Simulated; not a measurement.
# C4H7Al: results and run times by method

C4H7Al has 12 atoms, and is taken here as neutral and with spin multiplicity 1. A run at the CCSD(T)/def2-SVP level (109 basis functions) took 6.9 s, on 2 threads of an Arm Neoverse V2. Every run below took under ten seconds.

Neighbour distances: Al–C 2.02 to 2.23 Å, C–C 1.40 to 1.48 Å, Al–H 1.59 Å, C–H 1.10 to 1.11 Å. Single points, computed with an electronic-structure code. Each one ran with 2 threads of an Arm Neoverse V2.
- PBE0 (def2-TZVPD, 254 functions; also forces): 8.1 s; energy −398.78999 hartree, HOMO–LUMO gap 5.59 eV, dipole 0.23 D
- MP2 (def2-TZVPP, 264 functions; 9 frozen orbitals): 5.7 s; energy −398.23507 hartree, correlation energy −0.75280 hartree
- CCSD(T) (def2-SVP, 109 functions; 9 frozen orbitals): 6.9 s; energy −397.92223 hartree, correlation energy −0.69318 hartree

No ratio to PBE0/def2-TZVPD is drawn for MP2/def2-TZVPP or CCSD(T)/def2-SVP, since the runs differ in settings.

The CCSD(T)/def2-SVP run was launched with `dft run input.yaml --threads 2 --pin off --max-ram 4350MiB --events-out events.jsonl --progress --plain --runs-dir runs`.

Each time is the wall time of a single run on a shared host, where other jobs can slow it. The program was a development build of December 2026, and later builds may differ in speed. Unless noted, its times include a search for a lower state from other starts. Results belong to these settings; their convergence is not shown here.
